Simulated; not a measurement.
CuBSiF2 at 3 levels of theory: results, times and hardware

CuBSiF2 has 5 atoms, and is taken here as neutral and with spin multiplicity 1. A run at the CCSD(T)/def2-SVP level (91 basis functions) finished in 14 s, on 1 thread of an Intel Xeon 6975P-C (Granite Rapids). Every run below took under a minute.

Neighbour distances: Cu–Si 2.19 Å, Cu–B 2.45 Å, B–Si 2.04 Å, B–F 1.34 Å. Single points, computed with an electronic-structure code. Each run used 1 thread of an Intel Xeon 6975P-C (Granite Rapids).

Method   Basis                       Energy (hartree)  Correlation energy (hartree)  HOMO–LUMO gap (eV)  Dipole (D)  Wall time  Notes
PBE0     def2-TZVPD (208 functions)  −2154.13576       –                             3.19                2.76        8.4 s      also forces
MP2      def2-TZVPP (199 functions)  −2153.14329       −1.56125                      –                   –           8.4 s      13 frozen orbitals
CCSD(T)  def2-SVP (91 functions)     −2151.90458       −0.93254                      –                   –           14 s       13 frozen orbitals

No ratio to PBE0/def2-TZVPD is drawn for MP2/def2-TZVPP or CCSD(T)/def2-SVP, since the runs differ in settings.

The CCSD(T)/def2-SVP run was launched with:
    dft run input.yaml --threads 1 --pin off --max-ram 2610MiB --events-out events.jsonl --progress --plain --runs-dir runs

Times are wall-clock times, each measured once on a shared host, where other jobs can slow it. The times of the program are those of a development build of December 2026. Unless noted, its times include a search for a lower state from other starts. Results belong to these settings; their convergence is not shown here.
